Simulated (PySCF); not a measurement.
How long does CAM-B3LYP take for HgH4S?

HgH4S has 6 atoms, and is taken here as neutral and with spin multiplicity 1. A run at the CAM-B3LYP level (70 basis functions) needed 2.3 s in PySCF, on 2 threads of an Arm Neoverse V1, building on an earlier run.

Neighbour distances: Hg–H 1.67 Å, S–H 1.36 Å. No bond of normal length joins HgH2 and H2S, which come within 3.38 Å. Single points with forces, computed with PySCF 2.14.0. Settings: Hg def2-SVP with ECP60, H def2-SVP, S def2-SVP (70 functions); density fitting; started from an earlier run. Hardware for each run: 2 threads of an Arm Neoverse V1.

Method     Energy (hartree)  HOMO–LUMO gap (eV)  Dipole (D)  Wall time
revPBE     −553.92224        5.43                1.55        1.9 s
M06-L      −554.00833        6.23                1.51        2.9 s
CAM-B3LYP  −553.87573        9.30                1.51        2.3 s
TPSSh      −553.88720        6.43                1.53        2.7 s

No ratio to revPBE is drawn for M06-L, CAM-B3LYP or TPSSh, because of a start from an earlier run.

The CAM-B3LYP run was launched with:
    OMP_NUM_THREADS=2 python run.py

Each time is the wall time of a single run on a host shared with other jobs, which makes it rough. Results belong to these settings; their convergence is not shown here.
